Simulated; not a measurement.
# C2H7AlSSi at 11 levels of theory: results, times and hardware

C2H7AlSSi (SMILES [AlH2][CH]1C[SiH]1S) has 12 atoms, and is taken here as neutral and with spin multiplicity 1. A run at the CCSD(T)/def2-TZVPP level (286 basis functions) took 2.3 min, on 4 threads of a virtual AMD Turin. Every run below took under five minutes.

Neighbour distances include: Si–S 2.12 Å, Si–C 1.83 to 1.88 Å, Al–C 1.91 Å, C–C 1.54 Å. Single points, run with an electronic-structure code. Hardware for each run: 4 threads of a virtual AMD Turin.

| Method | Basis | Energy (hartree) | Correlation energy (hartree) | HOMO–LUMO gap (eV) | Dipole (D) | Wall time | Notes |
| --- | --- | --- | --- | --- | --- | --- | --- |
| LDA | def2-TZVPP (286 functions) | −1006.23398 | – | 3.77 | – | 2.0 s |  |
| BLYP-D4 | def2-TZVPP (286 functions) | −1010.54945 | – | 3.82 | – | 2.7 s |  |
| B97M-V | def2-TZVPP (286 functions) | −1010.36111 | – | 4.23 | – | 9.5 s |  |
| r²SCAN-D4 | def2-TZVPP (286 functions) | −1010.45441 | – | 4.36 | 1.63 | 4.5 s | also forces |
| HSE06-D4 | def2-TZVPP (286 functions) | −1010.09046 | – | 4.89 | – | 5.5 s |  |
| PBE0-D4 | def2-TZVPP (286 functions) | −1010.11620 | – | 5.65 | – | 3.9 s |  |
| r²SCAN0-D4 | def2-TZVPP (286 functions) | −1010.43533 | – | 5.96 | – | 6.0 s |  |
| B2PLYP | def2-TZVPP (286 functions) | −1010.13559 | – | – | – | 8.0 s | 17 frozen orbitals |
| MP2 | def2-QZVPP (534 functions) | −1009.03360 | −0.77264 | – | – | 30 s | 17 frozen orbitals |
| RPA@PBE | def2-TZVPP (286 functions) | −1009.42975 | −1.26166 | – | – | 7.0 s | 17 frozen orbitals |
| CCSD(T) | def2-TZVPP (286 functions) | −1009.04452 | −0.81448 | – | – | 2.3 min | 17 frozen orbitals |

With matching settings and hardware, B2PLYP/def2-TZVPP took about 4.1 times as long as LDA/def2-TZVPP, RPA@PBE/def2-TZVPP about 3.6 times and CCSD(T)/def2-TZVPP about 72 times. No ratio to LDA/def2-TZVPP is drawn for r²SCAN-D4/def2-TZVPP or MP2/def2-QZVPP, since the runs differ in settings.

Times are wall-clock times, each measured once on a host shared with other jobs, which makes it rough. The program was a development build of December 2026, and later builds may differ in speed. Unless noted, its times include a search for a lower state from other starts. The results hold for the settings shown, and need not be converged.
